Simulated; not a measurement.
Timings for C6H12S: BLYP, CCSD(T) and more

C6H12S (SMILES C1CCCSCC1) has 19 atoms, and is taken here as neutral and with spin multiplicity 1. A run at the CCSD(T)/def2-TZVPP level (396 basis functions) needed 28 s, on one NVIDIA H100 GPU and 2 threads of an AMD EPYC 7R13 (Zen 3). Every run below took under a minute.

Neighbour distances: C–S 1.81 Å, C–C 1.52 to 1.53 Å, C–H 1.09 to 1.10 Å. Single points, computed with an electronic-structure code. Hardware for each run: one NVIDIA H100 GPU and 2 threads of an AMD EPYC 7R13 (Zen 3).

Method        Basis                       Energy (hartree)  Correlation energy (hartree)  HOMO–LUMO gap (eV)  Dipole (D)  Wall time  Notes
BLYP-D4       def2-TZVPP (396 functions)  −634.04487        –                             5.04                –           11 s
revPBE-D4     def2-TZVPP (396 functions)  −634.06424        –                             5.15                –           6.5 s
B97M-V        def2-TZVPP (396 functions)  −634.06703        –                             5.67                –           5.5 s
r²SCAN-D4     def2-TZVPP (396 functions)  −633.98678        –                             5.69                1.77        9.5 s      also forces
CAM-B3LYP-D4  def2-TZVPP (396 functions)  −634.04125        –                             9.42                –           6.5 s
HSE06-D4      def2-TZVPP (396 functions)  −633.72208        –                             6.46                –           10 s
PBE0-D4       def2-TZVPP (396 functions)  −633.74567        –                             7.24                –           6.0 s
B2PLYP        def2-TZVPP (396 functions)  −633.79992        –                             –                   –           8.0 s      11 frozen orbitals
MP2           def2-QZVPP (772 functions)  −633.13826        −1.29623                      –                   –           11 s       11 frozen orbitals
RPA@PBE       def2-TZVPP (396 functions)  −633.77937        −2.02959                      –                   –           5.5 s      11 frozen orbitals
CCSD(T)       def2-TZVPP (396 functions)  −633.16286        −1.34281                      –                   –           28 s       11 frozen orbitals

No ratio to BLYP-D4/def2-TZVPP is drawn for the higher levels, because of different settings or a GPU on a shared host.

The CCSD(T)/def2-TZVPP run was launched with:
    dft run in.yaml --threads 2 --pin off --events-out ev --progress --plain --max-ram 32768MiB --backend cuda --devices 0, --max-vram 18GiB

Times are wall-clock times, each measured once on a host shared with other jobs, which makes it rough. Other jobs may have used the GPU too. The program was a development build of December 2026, and later builds may differ in speed. Unless noted, its times include a search for a lower state from other starts. The results hold for the settings shown, and need not be converged.
